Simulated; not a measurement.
# What PBE and r²SCAN cost for CdIn2O4

The system is a crystal of composition CdIn2O4. A run at the r²SCAN level (14 atoms, 7×7×7 k mesh) finished in 2.9 min, on 1 thread of an Arm Neoverse V1.

Cell: 14 atoms, space group Imma, edges of 6.584 Å, angles of 121°, 119.1° and 89.9°, 14.39 Å³ per atom. Single points with forces, stress, populations and field gradients, run with an electronic-structure code. Settings: a 7×7×7 k mesh; no spin polarisation. Each one ran with 1 thread of an Arm Neoverse V1.

| Method | Basis | Gap (eV) | Pressure (GPa) | Largest force (eV/Å) | Wall time | Notes |
| --- | --- | --- | --- | --- | --- | --- |
| PBE | PAW, 420 eV | none | −0.7 | 0.061 | 99 s | also fields on a grid |
| r²SCAN | PAW, 500 eV | 0.48 | −6.0 | 0.098 | 2.9 min |  |

No ratio is drawn from the two times, since the runs differ in settings.

The r²SCAN run was launched with `dft run input.yaml --threads 1 --pin off --max-ram 2560MiB --backend cpu --events-out ev --progress --plain --runs-dir out`.

Each time is the wall time of a single run on a host shared with other jobs, which makes it rough. The program was a development build of December 2026, and later builds may differ in speed. Gaps are read on the k mesh, which can miss the band edges. Results belong to these settings; their convergence is not shown here.
